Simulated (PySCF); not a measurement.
# C7H10O at 2 levels of theory: results, times and hardware

C7H10O (SMILES C#CC(=CCC)CO) has 18 atoms, and is taken here as neutral and with spin multiplicity 1. An NMR calculation at the PBE0/def2-SVP level (162 basis functions) took 16 s in PySCF, on 1 thread of an Arm Neoverse V2. Every run below took under a minute.

Neighbour distances: C–O 1.41 Å, C–C 1.20 to 1.53 Å, O–H 0.96 Å, C–H 1.05 to 1.10 Å. NMR calculations, computed with PySCF 2.14.0 (with in-house routines). Settings: density fitting. Each run used 1 thread of an Arm Neoverse V2.

| Method | Basis | Mean C shielding (ppm) | Mean H shielding (ppm) | HOMO–LUMO gap (eV) | Wall time | Notes |
| --- | --- | --- | --- | --- | --- | --- |
| PBE0 | def2-SVP (162 functions) | 119.8 | 29.13 | 6.10 | 16 s | continuum solvent, dichloromethane |
| WP04 | 6-31G* (132 functions) | 115.2 | 29.95 | 5.16 | 13 s | continuum solvent, acetonitrile |

No ratio is drawn from the two times, since the runs differ in settings.

Each time is the wall time of a single run on a shared host, where other jobs can slow it. The results hold for the settings shown, and need not be converged.
